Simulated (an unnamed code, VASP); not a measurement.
TiTeO3 at 2 levels of theory: results, times and hardware

The system is a crystal of composition TiTeO3. A relaxation of the atoms at the r²SCAN level (10 atoms, 6×3×6 k mesh) needed 32 min in the unnamed code, on 2 threads of an Intel Xeon 6975P-C (Granite Rapids), building on an earlier run.

Starting cell: 10 atoms, space group Pm-3m, edges of 3.963, 7.926 and 3.963 Å, angles of 90°, 12.45 Å³ per atom. Relaxation of the atoms, run with the unnamed code. Further output: DOS, Bader charges, populations and fields on a grid. Settings: plane waves to 500 eV with PAW; a 6×3×6 k mesh; spin-polarised; symmetry off; started from an earlier run. r²SCAN took 32 min on 2 threads of an Intel Xeon 6975P-C (Granite Rapids). Result: gap 0.03 eV.

Another cell: 5 atoms, space group Pm-3m, edges of 4.209 Å, angles of 90°, 14.91 Å³ per atom. Single point with populations, run with VASP 6.6.1. Settings: plane waves to 600 eV with PAW (O, Te, Ti_sv); a 10×10×10 k mesh; spin-polarised; PBE. Result: no gap, pressure −0.6 GPa, net moment 2.11 μB.

The r²SCAN run was launched with:
    dft run input.yaml --threads 2 --pin off --max-ram 4096MiB --backend cpu --events-out ev --progress --plain --runs-dir out

Each time is the wall time of a single run on a host shared with other jobs, which makes it rough. The times of the unnamed code are those of a development build of December 2026. Gaps are read on the k mesh, which can miss the band edges. Some runs may not have reached the lowest state. The results hold for the settings shown, and need not be converged.
